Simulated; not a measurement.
# What PBE and CCSD(T) cost for CH2ClFSi

CH2ClFSi has 6 atoms, and is taken here as neutral and with spin multiplicity 1. A run at the CCSD(T)/def2-TZVPP level (174 basis functions) finished in 32 s, on 2 threads of an Arm Neoverse V2. Every run below took under a minute.

Neighbour distances: C–Cl 1.75 Å, Si–C 1.74 Å, F–H 0.94 Å, C–H 1.09 Å. No bond of normal length joins HF and CHClSi, which come within 2.22 Å. Single points, computed with an electronic-structure code. Settings: def2-TZVPP (174 functions). Hardware for each run: 2 threads of an Arm Neoverse V2.
- PBE-D4: 1.4 s; energy −888.36849 hartree
- r²SCAN-D4: 2.9 s; energy −888.71491 hartree
- B3LYP-D4: 2.0 s; energy −888.88506 hartree
- PBE0-D4: 2.0 s; energy −888.42581 hartree, HOMO–LUMO gap 4.13 eV
- ωB97M-V: 7.0 s; energy −888.75951 hartree
- CCSD(T) (12 frozen orbitals): 32 s; energy −887.67032 hartree, correlation energy −0.78820 hartree

With matching settings and hardware, r²SCAN-D4 took about 2.0 times as long as PBE-D4, ωB97M-V about 4.8 times and CCSD(T) about 22 times.

The CCSD(T) run was launched with `dft run in.yaml --threads 2 --pin off --events-out ev --progress --plain --max-ram 4352MiB`.

Each time is the wall time of a single run on a host shared with other jobs, which makes it rough. The program was a development build of December 2026, and later builds may differ in speed. Unless noted, its times include a search for a lower state from other starts. Results belong to these settings; their convergence is not shown here.
